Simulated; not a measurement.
# How long does CCSD(T) take for C7H14?

C7H14 (SMILES CCC=C(C)CC) has 21 atoms, and is taken here as neutral and with spin multiplicity 1. A run at the CCSD(T)/def2-TZVPP level (413 basis functions) needed 18 s, on one NVIDIA H100 GPU and 2 threads of an AMD EPYC 7R13 (Zen 3). Every run below took under a minute.

Neighbour distances: C–C 1.33 to 1.53 Å, C–H 1.09 to 1.10 Å. Single points, computed with an electronic-structure code.

| Method | Basis | Energy (hartree) | Correlation energy (hartree) | HOMO–LUMO gap (eV) | Dipole (D) | Wall time | Hardware | Notes |
| --- | --- | --- | --- | --- | --- | --- | --- | --- |
| BLYP-D4 | def2-TZVPP (413 functions) | −275.13211 | – | 5.22 | – | 2.7 s | 1 × NVIDIA H100 + 2 threads, AMD EPYC 7R13 (Zen 3) |  |
| revPBE-D4 | def2-TZVPP (413 functions) | −275.22738 | – | 5.26 | – | 3.2 s | 1 × NVIDIA H100 + 2 threads, AMD EPYC 7R13 (Zen 3) |  |
| B97M-V | def2-TZVPP (413 functions) | −275.27646 | – | 5.73 | – | 3.8 s | 1 × NVIDIA H100 + 2 threads, AMD EPYC 7R13 (Zen 3) |  |
| r²SCAN-D4 | def2-TZVPP (413 functions) | −275.09102 | – | 5.68 | 0.26 | 4.4 s | 1 × NVIDIA H100 + 2 threads, AMD EPYC 7R13 (Zen 3) | also forces |
| HF | def2-SVPD (252 functions) | −273.02892 | – | – | – | 3.1 s | 2 threads, AMD EPYC 7R13 (Zen 3) |  |
| CAM-B3LYP-D4 | def2-TZVPP (413 functions) | −275.11242 | – | 9.69 | – | 4.0 s | 1 × NVIDIA H100 + 2 threads, AMD EPYC 7R13 (Zen 3) |  |
| HSE06-D4 | def2-TZVPP (413 functions) | −274.91438 | – | 6.54 | – | 3.6 s | 1 × NVIDIA H100 + 2 threads, AMD EPYC 7R13 (Zen 3) |  |
| PBE0-D4 | def2-TZVPP (413 functions) | −274.93312 | – | 7.32 | – | 2.5 s | 1 × NVIDIA H100 + 2 threads, AMD EPYC 7R13 (Zen 3) |  |
| B2PLYP | def2-TZVPP (413 functions) | −274.99535 | – | – | – | 5.5 s | 1 × NVIDIA H100 + 2 threads, AMD EPYC 7R13 (Zen 3) | 7 frozen orbitals |
| MP2 | def2-QZVPP (819 functions) | −274.61270 | −1.28422 | – | – | 9.0 s | 1 × NVIDIA H100 + 2 threads, AMD EPYC 7R13 (Zen 3) | 7 frozen orbitals |
| RPA@PBE | def2-TZVPP (413 functions) | −275.28427 | −2.03330 | – | – | 12 s | 1 × NVIDIA H100 + 2 threads, AMD EPYC 7R13 (Zen 3) | 7 frozen orbitals |
| CCSD(T) | def2-TZVPP (413 functions) | −274.65059 | −1.33486 | – | – | 18 s | 1 × NVIDIA H100 + 2 threads, AMD EPYC 7R13 (Zen 3) | 7 frozen orbitals |

No ratio to BLYP-D4/def2-TZVPP is drawn for the higher levels, because of different settings or a GPU on a shared host.

The CCSD(T)/def2-TZVPP run was launched with `dft run in.yaml --threads 2 --pin off --events-out ev --progress --plain --max-ram 32768MiB --backend cuda --devices 0, --max-vram 18GiB`.

Times are wall-clock times, each measured once on a host shared with other jobs, which makes it rough. Other jobs may have used the GPU too. The times of the program are those of a development build of December 2026. Unless noted, its times include a search for a lower state from other starts. The results hold for the settings shown, and need not be converged.
